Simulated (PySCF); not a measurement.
# What KT3 and PBE0 cost for TiF6

TiF6 (SMILES [F][Ti-2]([F])([F])([F])([F])[F]) has 7 atoms, and is taken here with a charge of −2 and with spin multiplicity 1. An NMR calculation at the PBE0/pcSseg-2 level (289 basis functions) took 43 s in PySCF, on 1 thread of an Arm Neoverse V1.

Neighbour distances: Ti–F 1.88 to 1.89 Å. NMR calculations, computed with PySCF 2.14.0 (with in-house routines). Settings: pcSseg-2 (289 functions); density fitting. Hardware for each run: 1 thread of an Arm Neoverse V1.

| Method | HOMO–LUMO gap (eV) | Wall time | Notes |
| --- | --- | --- | --- |
| KT3 | 5.05 | 51 s |  |
| B97-2 | 7.46 | 41 s |  |
| PBE0 | 7.97 | 43 s | also field gradients and a triplet excitation |
| ωB97X-D | 11.72 | 56 s |  |

With matching settings and hardware, ωB97X-D took about 1.1 times as long as KT3. No ratio to KT3 is drawn for PBE0, since the runs differ in settings.

Each time is the wall time of a single run on a host shared with other jobs, which makes it rough. Results belong to these settings; their convergence is not shown here.
